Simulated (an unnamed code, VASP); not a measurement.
H12: results and run times by method

The system is a disordered cell of composition H12. A relaxation of the atoms at the r²SCAN-D3(BJ) level (12 atoms, 1×1×1 k mesh) finished in 21 s in the unnamed code, on 1 thread of an Arm Neoverse V1.

Starting cell: 12 atoms, edges of 5.646 Å, angles of 90°, 15.00 Å³ per atom. Relaxation of the atoms, computed with the unnamed code. Settings: plane waves to 500 eV with PAW; a 1×1×1 k mesh; no spin polarisation. r²SCAN-D3(BJ) took 21 s on 1 thread of an Arm Neoverse V1. Result: gap 10.16 eV.

Another structure of this composition: 12 atoms, edges of 5.828 Å, angles of 90°, 16.50 Å³ per atom. Single point with forces and stress, computed with VASP 6.6.1. Settings: plane waves to 520 eV with PAW (H); a 1×1×1 k mesh; no spin polarisation; PBE-D3(BJ). Result: pressure 0.4 GPa, largest force 0.063 eV/Å.

The r²SCAN-D3(BJ) run was launched with:
    dft run input.yaml --threads 1 --pin off --max-ram 3072MiB --backend cpu --events-out ev --progress --plain --runs-dir out

Times are wall-clock times, each measured once on a shared host, where other jobs can slow it. The unnamed code was a development build of December 2026, and later builds may differ in speed. Gaps lie between the cell's highest filled and lowest empty level on the k mesh. The 1×1×1 mesh is coarse, and a denser one would cost more. The results hold for the settings shown, and need not be converged.
